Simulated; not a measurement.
# C6H3FN2: results and run times by method

C6H3FN2 (SMILES N#Cc1cccnc1F) has 12 atoms, and is taken here as neutral and with spin multiplicity 1. A run at the CCSD(T)/def2-SVP level (141 basis functions) took 40 s, on 2 threads of an Intel Xeon Platinum 8488C (Sapphire Rapids).

Neighbour distances: C–F 1.32 Å, C–N 1.16 to 1.33 Å, C–C 1.39 to 1.43 Å, C–H 1.09 to 1.10 Å. Single points, computed with an electronic-structure code. Each one ran with 2 threads of an Intel Xeon Platinum 8488C (Sapphire Rapids).

| Method | Basis | Energy (hartree) | Correlation energy (hartree) | Wall time | Notes |
| --- | --- | --- | --- | --- | --- |
| MP2 | def2-TZVPP (321 functions) | −438.98671 | −1.53992 | 15 s | 9 frozen orbitals |
| CCSD(T) | def2-SVP (141 functions) | −438.27282 | −1.33129 | 40 s | 9 frozen orbitals |

No ratio is drawn from the two times, since the runs differ in settings.

Another geometry was used too. Neighbour distances: C–F 1.33 Å, C–N 1.15 to 1.32 Å, C–C 1.38 to 1.41 Å, C–H 1.08 Å. Single point, computed with an electronic-structure code. Settings: def2-SVP (141 functions); no search from other starts. r²SCAN-D4 took 2.9 s on 2 threads of an Intel Xeon Platinum 8488C (Sapphire Rapids). Result: energy −439.20677 hartree, HOMO–LUMO gap 4.43 eV.

The CCSD(T)/def2-SVP run was launched with `dft run input.yaml --threads 2 --pin off --max-ram 5220MiB --events-out events.jsonl --progress --plain --runs-dir runs`.

Times are wall-clock times, each measured once on a shared host, where other jobs can slow it. The program was a development build of December 2026, and later builds may differ in speed. Unless noted, its times include a search for a lower state from other starts. The results hold for the settings shown, and need not be converged.
